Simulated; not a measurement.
# How long does r²SCAN take for C5H6O4?

C5H6O4 (SMILES C=C(OC=O)C(=O)OC) has 15 atoms, and is taken here as neutral and with spin multiplicity 1. A run at the r²SCAN-D4/def2-SVP level (156 basis functions) needed 2.2 s, on 4 threads of an Arm Neoverse V1. Every run below took under ten seconds.

Neighbour distances: C–O 1.19 to 1.42 Å, C–C 1.32 to 1.50 Å, C–H 1.07 to 1.10 Å. Single points, computed with an electronic-structure code. Each one ran with 4 threads of an Arm Neoverse V1.

| Method | Basis | Energy (hartree) | Wall time | Notes |
| --- | --- | --- | --- | --- |
| r²SCAN-D4 | def2-SVP (156 functions) | −494.39215 | 2.2 s | no search from other starts |
| HF | STO-3G (51 functions) | −485.81615 | 0.24 s |  |

No cost ratio is given, since the runs differ in settings.

The r²SCAN-D4/def2-SVP run was launched with `dft run input.yaml --threads 4 --pin off --max-ram 7830MiB --events-out events.jsonl --progress --plain --runs-dir runs`.

Each time is the wall time of a single run on a shared host, where other jobs can slow it. The program was a development build of December 2026, and later builds may differ in speed. Unless noted, its times include a search for a lower state from other starts. Results belong to these settings; their convergence is not shown here.
